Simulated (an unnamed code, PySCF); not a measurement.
# Timings for C7H14O2: r²SCAN and more

C7H14O2 (SMILES CC(C)C1COCOC1) has 23 atoms, and is taken here as neutral and with spin multiplicity 1. An NMR calculation at the mPW1PW91/pcSseg-1 level (223 basis functions) finished in PySCF, on 1 thread of an Intel Xeon 6975P-C (Granite Rapids).

Neighbour distances: C–O 1.39 to 1.41 Å, C–C 1.53 to 1.54 Å, C–H 1.09 to 1.11 Å. Single points, computed with the unnamed code. Each one ran with 4 threads of an Arm Neoverse V1.

| Method | Basis | Energy (hartree) | Wall time | Notes |
| --- | --- | --- | --- | --- |
| r²SCAN-D4 | def2-SVP (196 functions) | −425.04841 | 3.6 s | no search from other starts |
| HF | STO-3G (59 functions) | −417.72463 | 0.38 s |  |

No cost ratio is given, since the runs differ in settings.

Another geometry was used too. Neighbour distances: C–O 1.39 to 1.42 Å, C–C 1.53 to 1.54 Å, C–H 1.09 to 1.11 Å. NMR calculation, run with PySCF 2.14.0 (with in-house routines). Settings: pcSseg-1 (223 functions); density fitting; mPW1PW91. Result: mean C shielding 134.5 ppm, mean H shielding 29.35 ppm, HOMO–LUMO gap 8.83 eV.

The r²SCAN-D4/def2-SVP run was launched with `dft run input.yaml --threads 4 --pin off --max-ram 8700MiB --events-out events.jsonl --progress --plain --runs-dir runs`.

Each time is the wall time of a single run on a shared host, where other jobs can slow it. The times of the unnamed code are those of a development build of December 2026. Unless noted, its times include a search for a lower state from other starts. Results belong to these settings; their convergence is not shown here.
